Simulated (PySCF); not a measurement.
# Timings for C2H9NOSi2: WP04 and B3LYP

C2H9NOSi2 (SMILES O[SiH]1CC[SiH2]N1) has 15 atoms, and is taken here as neutral and with spin multiplicity 1. A run at the B3LYP/def2-SVP level (137 basis functions) finished in 6.1 s in PySCF, on 1 thread of an Intel Xeon at 2.8 GHz.

Neighbour distances include: Si–O 1.63 Å, Si–N 1.73 Å, Si–C 1.90 Å, C–C 1.53 Å. NMR calculation, run with PySCF 2.14.0 (with in-house routines). Settings: pcSseg-1 (161 functions); density fitting; continuum solvent, acetone. WP04 took 17 s on 1 thread of an Intel Xeon at 2.8 GHz. Result: mean C shielding 164.1 ppm, mean H shielding 29.84 ppm, HOMO–LUMO gap 7.53 eV.

The geometry is the same as above. Single point, run with PySCF 2.14.0 (with in-house routines). Settings: def2-SVP (137 functions); density fitting; continuum solvent, acetone. B3LYP took 6.1 s on 1 thread of an Intel Xeon at 2.8 GHz. Result: energy −790.39504 hartree, HOMO–LUMO gap 7.78 eV, dipole 1.73 D.

Each time is the wall time of a single run on a shared host, where other jobs can slow it. Results belong to these settings; their convergence is not shown here.
